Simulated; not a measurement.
C5H9BO2 at 3 levels of theory: results, times and hardware

C5H9BO2 (SMILES BC1(C=O)CCCO1) has 17 atoms, and is taken here as neutral and with spin multiplicity 1. A run at the CCSD(T)/def2-SVP level (157 basis functions) took 35 s, on 2 threads of an Intel Xeon 6975P-C (Granite Rapids). Every run below took under a minute.

Neighbour distances include: C–O 1.21 to 1.43 Å, C–C 1.52 to 1.58 Å, B–C 1.56 Å, C–H 1.10 to 1.12 Å. Single points, computed with an electronic-structure code. Hardware for each run: 2 threads of an Intel Xeon 6975P-C (Granite Rapids).

Method   Basis                       Energy (hartree)  Correlation energy (hartree)  Wall time  Notes
MP2      def2-TZVPP (374 functions)  −370.47337        −1.38934                      16 s       8 frozen orbitals
CCSD(T)  def2-SVP (157 functions)    −369.89351        −1.23077                      35 s       8 frozen orbitals

No cost ratio is given, since the runs differ in settings.

Another geometry was used too. Neighbour distances include: C–O 1.20 to 1.43 Å, C–C 1.53 to 1.54 Å, B–C 1.58 Å, C–H 1.09 to 1.11 Å. Single point, computed with an electronic-structure code. Settings: def2-SVP (157 functions); no search from other starts. r²SCAN-D4 took 2.0 s on 2 threads of an Intel Xeon 6975P-C (Granite Rapids). Result: energy −370.70117 hartree, HOMO–LUMO gap 2.82 eV.

The CCSD(T)/def2-SVP run was launched with:
    dft run input.yaml --threads 2 --pin off --max-ram 5220MiB --events-out events.jsonl --progress --plain --runs-dir runs

Each time is the wall time of a single run on a shared host, where other jobs can slow it. The times of the program are those of a development build of December 2026. Unless noted, its times include a search for a lower state from other starts. The results hold for the settings shown, and need not be converged.
